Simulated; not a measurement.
# Si2H3F2 at 4 levels of theory: results, times and hardware

Si2H3F2 (SMILES F[Si-](F)[SiH3]) has 7 atoms, and is taken here with a charge of −1 and with spin multiplicity 1. A run at the CCSD(T)/def2-SVPD level (118 basis functions) took 11 s, on 2 threads of an Intel Xeon Platinum 8488C (Sapphire Rapids).

Neighbour distances: Si–Si 2.48 Å, Si–F 1.72 Å, Si–H 1.52 Å. Single points, run with an electronic-structure code. Each one ran with 2 threads of an Intel Xeon Platinum 8488C (Sapphire Rapids).

| Method | Basis | Energy (hartree) | Correlation energy (hartree) | HOMO–LUMO gap (eV) | Wall time | Notes |
| --- | --- | --- | --- | --- | --- | --- |
| PBE0 | def2-TZVPD (193 functions) | −780.28825 | – | 4.47 | 4.5 s | also forces |
| MP2 | def2-TZVPPD (227 functions) | −779.47826 | −0.76399 | – | 6.3 s | 12 frozen orbitals |
| CCSD(T) | def2-SVPD (118 functions) | −778.93575 | −0.66539 | – | 11 s | 12 frozen orbitals |

No ratio to PBE0/def2-TZVPD is drawn for MP2/def2-TZVPPD or CCSD(T)/def2-SVPD, since the runs differ in settings.

Another geometry was used too. Neighbour distances: Si–Si 2.24 Å, Si–F 1.70 Å, Si–H 1.50 Å. Single point, computed with an electronic-structure code. Settings: def2-SVPD (118 functions); no search from other starts. r²SCAN-D4 took 1.5 s on 2 threads of an Intel Xeon Platinum 8488C (Sapphire Rapids). Result: energy −780.13862 hartree, HOMO–LUMO gap 3.37 eV.

The highest filled level lies above zero in at least one run, where the extra charge is then held only by the finite basis.

The CCSD(T)/def2-SVPD run was launched with `dft run input.yaml --threads 2 --pin off --max-ram 4350MiB --events-out events.jsonl --progress --plain --runs-dir runs`.

Each time is the wall time of a single run on a host shared with other jobs, which makes it rough. The program was a development build of December 2026, and later builds may differ in speed. Unless noted, its times include a search for a lower state from other starts. The results hold for the settings shown, and need not be converged.
